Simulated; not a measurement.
# Timings for C3H8FO: r²SCAN and PBE0

C3H8FO (SMILES [OH2+]CCCF) has 13 atoms, and is taken here with a charge of +1 and with spin multiplicity 3, which need not be its ground state. A run at the PBE0/def2-SVPD level (170 basis functions) took 13 s, on 2 threads of an Arm Neoverse V1. Every run below took under a minute.

Neighbour distances include: C–F 1.46 Å, C–O 1.54 Å, C–C 1.52 to 1.53 Å, O–H 0.99 to 1.04 Å. Single point, run with an electronic-structure code. Settings: def2-SVPD (170 functions); unrestricted. PBE0 took 13 s on 2 threads of an Arm Neoverse V1. Result: energy −293.07811 hartree.

Another geometry was used too. Neighbour distances include: C–F 1.40 Å, C–O 1.48 Å, C–C 1.52 Å, O–H 0.98 to 1.00 Å. Single point, computed with an electronic-structure code. Settings: def2-SVP (110 functions); unrestricted; no search from other starts. r²SCAN-D4 took 4.8 s on 2 threads of an Arm Neoverse V1. Result: energy −293.21996 hartree.

The PBE0/def2-SVPD run was launched with `dft run input.yaml --threads 2 --pin off --max-ram 4350MiB --events-out events.jsonl --progress --plain --runs-dir runs`.

Each time is the wall time of a single run on a shared host, where other jobs can slow it. The program was a development build of December 2026, and later builds may differ in speed. Unless noted, its times include a search for a lower state from other starts. Results belong to these settings; their convergence is not shown here.
